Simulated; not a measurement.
# Timings for RbNO3: PBE and r²SCAN

The system is a crystal of composition RbNO3. A relaxation of cell and atoms at the r²SCAN level (5 atoms, 6×6×6 k mesh) needed 7.2 min, on 1 thread of an Arm Neoverse N1. Every run below took under ten minutes.

Starting cell: 5 atoms, space group R3m, edges of 4.751 Å, angles of 72.8°, 19.06 Å³ per atom. Relaxations of cell and atoms, run with an electronic-structure code. Settings: a 6×6×6 k mesh; no spin polarisation.

| Method | Basis | Relaxed volume (Å³/atom) | Gap (eV) | Wall time | Hardware |
| --- | --- | --- | --- | --- | --- |
| PBE | PAW, 420 eV | 19.19 | 3.12 | 55 s | 1 thread, Arm Neoverse V2 |
| r²SCAN | PAW, 500 eV | 17.23 | 3.73 | 7.2 min | 1 thread, Arm Neoverse N1 |

No cost ratio is given, since the runs differ in hardware and settings.

The r²SCAN run was launched with `dft run input.yaml --threads 1 --pin off --max-ram 2560MiB --backend cpu --events-out ev --progress --plain --runs-dir out`.

Times are wall-clock times, each measured once on a shared host, where other jobs can slow it. The times of the program are those of a development build of December 2026. Gaps are read on the k mesh, which can miss the band edges. The results hold for the settings shown, and need not be converged.
